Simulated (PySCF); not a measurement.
How long does B3LYP take for C5H6N2S?

C5H6N2S (SMILES CSc1cnccn1) has 14 atoms, and is taken here as neutral and with spin multiplicity 1. A TDDFT calculation at the B3LYP/def2-SVPD level (215 basis functions) took 29 s in PySCF, on 1 thread of an AMD EPYC 7B13 (Zen 3). Every run below took under a minute.

Neighbour distances: C–S 1.75 to 1.81 Å, C–N 1.31 to 1.33 Å, C–C 1.38 to 1.40 Å, C–H 1.08 to 1.09 Å. TDDFT calculation with polarisability and fields on a grid, run with PySCF 2.14.0 (with in-house routines). Settings: def2-SVPD (215 functions); density fitting. B3LYP (6 singlets) took 29 s on 1 thread of an AMD EPYC 7B13 (Zen 3). Result: lowest singlet excitation 4.10 eV, HOMO–LUMO gap 4.72 eV.

Another geometry was used too. Neighbour distances: C–S 1.75 to 1.81 Å, C–N 1.31 to 1.33 Å, C–C 1.38 to 1.40 Å, C–H 1.08 Å. NMR calculation, run with PySCF 2.14.0 (with in-house routines). Settings: pcSseg-1 (173 functions); density fitting. KT3 took 31 s on 1 thread of an Arm Neoverse V1. Result: mean C shielding 69.0 ppm, mean H shielding 26.43 ppm, HOMO–LUMO gap 3.40 eV.

Each time is the wall time of a single run on a host shared with other jobs, which makes it rough. Results belong to these settings; their convergence is not shown here.
